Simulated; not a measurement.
# Timings for WH6O3F2: HF and PBE0

WH6O3F2 has 12 atoms, and is taken here as neutral and with spin multiplicity 1. A geometry optimisation at the PBE0-D4/def2-SVP level (132 basis functions) took 44 s, on 4 threads of an Arm Neoverse V1. Every run below took under a minute.

Neighbour distances at the start: W–F 1.86 to 1.91 Å, W–O 1.87 to 1.89 Å, W–H 1.69 to 1.72 Å, O–H 0.96 to 0.98 Å. No bond of normal length joins WH4O2F2 and H2O, which come within 1.87 Å. Geometry optimisation, computed with an electronic-structure code. Settings: def2-SVP (132 functions); core potential. PBE0-D4 took 44 s on 4 threads of an Arm Neoverse V1. Result: energy −495.41373 hartree, dipole 5.39 D.

Neighbour distances at the start: W–F 1.84 to 1.89 Å, W–O 1.87 to 1.90 Å, W–H 1.70 to 1.71 Å, O–H 0.95 to 0.97 Å. No bond of normal length joins WH4O2F2 and H2O, which come within 1.87 Å. Geometry optimisation, computed with an electronic-structure code. Settings: def2-mTZVP (164 functions); core potential. HF took 34 s on 4 threads of an Intel Xeon Platinum 8488C (Sapphire Rapids). Result: energy −493.54305 hartree, dipole 3.38 D.

The PBE0-D4/def2-SVP run was launched with `dft run input.yaml --threads 4 --pin off --max-ram 5120MiB --backend cpu --events-out ev --progress --plain --runs-dir out`.

Each time is the wall time of a single run on a shared host, where other jobs can slow it. The program was a development build of December 2026, and later builds may differ in speed. Unless noted, its times include a search for a lower state from other starts. Results belong to these settings; their convergence is not shown here.
